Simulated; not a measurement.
# What PBEsol and HSE06 cost for Ga33Sb31

The system is a supercell of composition Ga33Sb31 with a charge of +3 per cell. A run at the HSE06 level (64 atoms, 1×1×1 shifted k mesh) needed 2.1 min, on one NVIDIA GB200 GPU and 8 threads of an Arm Neoverse V2.

Cell: 64 atoms, edges of 12.227 Å, angles of 90°, 28.56 Å³ per atom. Single point with forces, populations and analysis of states, computed with an electronic-structure code. Settings: plane waves to 420 eV with PAW; a 1×1×1 shifted k mesh; spin-polarised; symmetry off. HSE06 took 2.1 min on one NVIDIA GB200 GPU and 8 threads of an Arm Neoverse V2. Result: largest force 0.306 eV/Å.

At one k point in this cell, the results of HSE06 may be off.

Starting cell: 64 atoms, edges of 12.227 Å, angles of 90°, 28.56 Å³ per atom. Its atoms' positions may differ from those above. Relaxation of the atoms, computed with an electronic-structure code. Further output: populations. Settings: plane waves to 420 eV with PAW; a 1×1×1 shifted k mesh; spin-polarised; symmetry off. PBEsol took 7.1 s on one NVIDIA GB200 GPU and 8 threads of an Arm Neoverse V2. Result: gap 0.03 eV, net moment 0.89 μB.

The HSE06 run was launched with `dft run in.yaml --threads 8 --pin off --max-ram 118750MiB --runs-dir r --events-out ev --progress --plain --backend cuda --devices 0, --max-vram 170GiB`.

Each time is the wall time of a single run on a host shared with other jobs, which makes it rough. Other jobs may have used the GPU too. The times of the program are those of a development build of December 2026. With spin, its times can include a search for a lower state. Gaps lie between the cell's highest filled and lowest empty level on the k mesh. The results hold for the settings shown, and need not be converged.
